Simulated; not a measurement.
The cost of calculations on ZnPNH2F

ZnPNH2F has 6 atoms, and is taken here with a charge of +1 and with spin multiplicity 3, which need not be its ground state. A run at the PBE0/def2-TZVPD level (189 basis functions) finished in 15 s, on 2 threads of an Intel Xeon Platinum 8375C (Ice Lake). Every run below took under a minute.

Neighbour distances include: Zn–N 1.98 Å, P–F 1.61 Å, P–N 1.61 Å, Zn–H 1.51 Å. Single point, computed with an electronic-structure code. Settings: def2-TZVPD (189 functions); unrestricted. PBE0 took 15 s on 2 threads of an Intel Xeon Platinum 8375C (Ice Lake). Result: energy −2275.72819 hartree.

Another geometry was used too. Neighbour distances include: Zn–N 1.97 Å, P–F 1.59 Å, P–N 1.57 Å, Zn–H 1.46 Å. Single point, run with an electronic-structure code. Settings: def2-SVP (87 functions); unrestricted; no search from other starts. r²SCAN-D4 took 2.7 s on 2 threads of an Intel Xeon Platinum 8375C (Ice Lake). Result: energy −2275.56019 hartree.

The PBE0/def2-TZVPD run was launched with:
    dft run input.yaml --threads 2 --pin off --max-ram 4350MiB --events-out events.jsonl --progress --plain --runs-dir runs

Times are wall-clock times, each measured once on a host shared with other jobs, which makes it rough. The program was a development build of December 2026, and later builds may differ in speed. Unless noted, its times include a search for a lower state from other starts. Results belong to these settings; their convergence is not shown here.
